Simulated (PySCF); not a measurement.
# How long does PBE0 take for C7H14AlNS?

C7H14AlNS (SMILES C[N+](C)(C)[AlH2-][c]1cccs1) has 24 atoms, and is taken here as neutral and with spin multiplicity 1. An NMR calculation at the PBE0/pcSseg-1 level (254 basis functions) needed 85 s in PySCF, on 1 thread of an Arm Neoverse V1. Every run below took under five minutes.

Neighbour distances include: C–S 1.71 to 1.73 Å, Al–N 2.07 Å, Al–C 1.99 Å, C–N 1.47 Å. NMR calculations, run with PySCF 2.14.0 (with in-house routines). Settings: pcSseg-1 (254 functions); density fitting. Hardware for each run: 1 thread of an Arm Neoverse V1.

| Method | Mean C shielding (ppm) | Mean H shielding (ppm) | HOMO–LUMO gap (eV) | Wall time | Notes |
| --- | --- | --- | --- | --- | --- |
| KT2 | 89.4 | 27.26 | 4.38 | 93 s |  |
| PBE0 | 84.2 | 27.39 | 6.22 | 85 s | also field gradients and fields on a grid |

No ratio is drawn from the two times, since the runs differ in settings.

Each time is the wall time of a single run on a shared host, where other jobs can slow it. The results hold for the settings shown, and need not be converged.
